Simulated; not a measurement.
# How long does CCSD(T) take for CH3BrClSi?

CH3BrClSi (SMILES Cl[SiH]1C[Br+]1) has 7 atoms, and is taken here with a charge of +1 and with spin multiplicity 1. A run at the CCSD(T)/def2-SVP level (97 basis functions) finished in 11 s, on 1 thread of an Intel Xeon Platinum 8259CL (Cascade Lake). Every run below took under a minute.

Neighbour distances include: Si–Br 2.41 Å, C–Br 2.06 Å, Si–Cl 2.00 Å, Si–C 1.84 Å. Single points, run with an electronic-structure code. Hardware for each run: 1 thread of an Intel Xeon Platinum 8259CL (Cascade Lake).
- PBE0 (def2-TZVPD, 210 functions; also forces): 27 s; energy −3362.93011 hartree, HOMO–LUMO gap 7.25 eV
- MP2 (def2-TZVPP, 205 functions; 20 frozen orbitals): 11 s; energy −3361.00496 hartree, correlation energy −0.73453 hartree
- CCSD(T) (def2-SVP, 97 functions; 20 frozen orbitals): 11 s; energy −3360.27925 hartree, correlation energy −0.63960 hartree

No ratio to PBE0/def2-TZVPD is drawn for MP2/def2-TZVPP or CCSD(T)/def2-SVP, since the runs differ in settings.

The CCSD(T)/def2-SVP run was launched with `dft run input.yaml --threads 1 --pin off --max-ram 2610MiB --events-out events.jsonl --progress --plain --runs-dir runs`.

Times are wall-clock times, each measured once on a shared host, where other jobs can slow it. The times of the program are those of a development build of December 2026. Unless noted, its times include a search for a lower state from other starts. Results belong to these settings; their convergence is not shown here.
